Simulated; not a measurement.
# Timings for PdTl2: PBE and r²SCAN

The system is a crystal of composition PdTl2. A relaxation of cell and atoms at the r²SCAN level (3 atoms, 12×12×14 k mesh) finished in 2.9 min, on 1 thread of an Arm Neoverse V1. Every run below took under five minutes.

Starting cell: 3 atoms, space group P6/mmm, edges of 5.122, 5.122 and 3.072 Å, angles of 90°, 90° and 120°, 23.27 Å³ per atom. Relaxation of cell and atoms, computed with an electronic-structure code. Settings: plane waves to 500 eV with PAW; a 12×12×14 k mesh; no spin polarisation. r²SCAN took 2.9 min on 1 thread of an Arm Neoverse V1. Result: relaxed volume 23.24 Å³/atom, no gap.

Starting cell: 3 atoms, space group P6/mmm, edges of 4.608, 4.608 and 3.638 Å, angles of 90°, 90° and 120°, 22.29 Å³ per atom. Relaxation of cell and atoms, computed with an electronic-structure code. Settings: plane waves to 420 eV with PAW; a 6×6×6 k mesh; no spin polarisation. PBE took 15 s on 1 thread of an Intel Xeon 6975P-C (Granite Rapids). Result: relaxed volume 24.02 Å³/atom, no gap.

The r²SCAN run was launched with `dft run input.yaml --threads 1 --pin off --max-ram 2560MiB --backend cpu --events-out ev --progress --plain --runs-dir out`.

Times are wall-clock times, each measured once on a shared host, where other jobs can slow it. The times of the program are those of a development build of December 2026. Results belong to these settings; their convergence is not shown here.
